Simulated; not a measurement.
# C5H10O2 at 2 levels of theory: results, times and hardware

C5H10O2 has 17 atoms, and is taken here with a charge of −1 and with spin multiplicity 2. A run at the B2GP-PLYP/x2c-TZVPPall level (357 basis functions) finished in 17 s, on one NVIDIA H100 GPU and 2 threads of an AMD EPYC 7R13 (Zen 3). Every run below took under a minute.

Neighbour distances: C–O 1.22 to 1.36 Å, C–C 1.53 to 1.54 Å, O–H 0.98 Å, C–H 1.11 Å. Single point, computed with an electronic-structure code. Settings: def2-SVPD (226 functions); unrestricted; no search from other starts. PBE0 took 7.5 s on 4 threads of an Arm Neoverse V1. Result: energy −346.35073 hartree.

Another geometry was used too. Neighbour distances: C–O 1.29 to 1.40 Å, C–C 1.40 to 1.85 Å, O–H 0.87 Å, C–H 0.77 to 1.22 Å. The geometry need not be a minimum. Single point with forces, run with an electronic-structure code. Settings: x2c-TZVPPall (357 functions); unrestricted. B2GP-PLYP (7 frozen orbitals) took 17 s on one NVIDIA H100 GPU and 2 threads of an AMD EPYC 7R13 (Zen 3). Result: energy −346.40614 hartree.

The B2GP-PLYP/x2c-TZVPPall run was launched with `dft run in.yaml --threads 2 --pin off --events-out ev --progress --plain --max-ram 32768MiB --backend cuda --devices 0, --max-vram 18GiB`.

Each time is the wall time of a single run on a host shared with other jobs, which makes it rough. Other jobs may have used the GPU too. The program was a development build of December 2026, and later builds may differ in speed. Unless noted, its times include a search for a lower state from other starts. The results hold for the settings shown, and need not be converged.
